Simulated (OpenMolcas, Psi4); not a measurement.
# Si2H3F at 9 levels of theory: results, times and hardware

Si2H3F (SMILES F[Si][SiH3]) has 6 atoms, and is taken here as neutral and with spin multiplicity 3, which need not be its ground state. A run at the MP3/def2-SVPD level (95 basis functions) needed 22 s in Psi4, on 1 thread of an Intel Xeon at 2.6 GHz (Ice Lake).

Neighbour distances: Si–Si 2.27 Å, Si–F 1.66 Å, Si–H 1.46 to 1.47 Å. Single points, computed with Psi4 1.11. Settings: unrestricted.

| Method | Basis | Energy (hartree) | Correlation energy (hartree) | Dipole (D) | Wall time | Hardware | Notes |
| --- | --- | --- | --- | --- | --- | --- | --- |
| SVWN5 | def2-SVP (65 functions) | −677.33611 | – | 1.31 | 14 s | 1 thread, Intel Xeon Platinum 8259CL (Cascade Lake) | also forces |
| M06-L | def2-SVPD (95 functions) | −680.30856 | – | 1.45 | 41 s | 1 thread, Intel Xeon 6975P-C (Granite Rapids) |  |
| r²SCAN | cc-pVTZ (140 functions) | −680.55344 | – | 1.24 | 2.4 min | 1 thread, AMD EPYC 7R43 (Zen 3) |  |
| HF | 3-21G (41 functions) | −675.40355 | – | 2.19 | 2.2 s | 1 thread, Intel Xeon Platinum 8259CL (Cascade Lake) | also forces |
| B3LYP | def2-SVPD (95 functions) | −680.36873 | – | 1.50 | 26 s | 1 thread, Intel Xeon 6975P-C (Granite Rapids) | also forces |
| PBE0 | def2-SVPD (95 functions) | −679.98786 | – | 1.49 | 20 s | 1 thread, Intel Xeon 6975P-C (Granite Rapids) |  |
| DSD-PBEP86 | def2-SVPD (95 functions) | −679.58611 | – | – | 28 s | 1 thread, Intel Xeon at 2.6 GHz (Ice Lake) | 11 frozen orbitals; density fitting for correlation |
| MP3 | def2-SVPD (95 functions) | −679.15957 | −0.39245 | – | 22 s | 1 thread, Intel Xeon at 2.6 GHz (Ice Lake) | 11 frozen orbitals |

On like hardware and at like settings, PBE0/def2-SVPD took about 0.50 times as long as M06-L/def2-SVPD. A ratio under one can come from fewer iterations or a quieter host. No ratio to M06-L/def2-SVPD is drawn for B3LYP/def2-SVPD, DSD-PBEP86/def2-SVPD or MP3/def2-SVPD, since the runs differ in hardware or settings.

The geometry is the same as above. Single points, run with OpenMolcas 26.06. Each run used 1 thread of an Arm Neoverse V2.

| Method | Basis | Energy (hartree) | Dipole (D) | Notes |
| --- | --- | --- | --- | --- |
| SVWN5 | def2-SVP (65 functions) | −677.33611 | 1.31 | unrestricted; also forces |
| HF | def2-SVP (65 functions) | −678.74985 | 1.92 | unrestricted; also forces |
| PBE0 | def2-SVP (65 functions) | −679.97028 | 1.48 | unrestricted; also forces |
| CCSD(T) | ANO-S-VDZ (41 functions) | −679.17335 | – | 11 frozen orbitals; restricted open-shell |

The MP3/def2-SVPD run was launched with `psi4 -n 1 fh3si2.inp fh3si2.out`.

Times are wall-clock times, each measured once on a host shared with other jobs, which makes it rough. Results belong to these settings; their convergence is not shown here.
